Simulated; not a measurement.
# How long does CCSD(T) take for C2B3?

C2B3 has 5 atoms, and is taken here with a charge of +1 and with spin multiplicity 1. A run at the CCSD(T)/def2-TZVPP level (155 basis functions) finished in 14 s, on 4 threads of an Arm Neoverse V2, building on an earlier run. Every run below took under a minute.

Neighbour distances: B–C 1.42 to 1.65 Å, B–B 1.65 to 1.68 Å. Single points, run with an electronic-structure code. Settings: no search from other starts; started from an earlier run. Each one ran with 4 threads of an Arm Neoverse V2.
- PBE-D4 (def2-TZVP, 155 functions): 0.75 s; energy −149.95146 hartree
- r²SCAN-D4 (def2-TZVP, 155 functions): 1.5 s; energy −150.06123 hartree, HOMO–LUMO gap 0.26 eV
- PBE0-D4 (def2-TZVP, 155 functions): 0.90 s; energy −149.95038 hartree, HOMO–LUMO gap 1.93 eV
- CCSD(T) (def2-TZVPP, 155 functions; 5 frozen orbitals): 14 s; energy −149.77974 hartree, correlation energy −0.59198 hartree

No ratio to PBE-D4/def2-TZVP is drawn for r²SCAN-D4/def2-TZVP, PBE0-D4/def2-TZVP or CCSD(T)/def2-TZVPP, because of different settings or a start from an earlier run.

The CCSD(T)/def2-TZVPP run was launched with `dft run in.yaml --threads 4 --pin off --events-out ev --progress --plain --max-ram 3916MiB`.

Each time is the wall time of a single run on a shared host, where other jobs can slow it. The times of the program are those of a development build of December 2026. The results hold for the settings shown, and need not be converged.
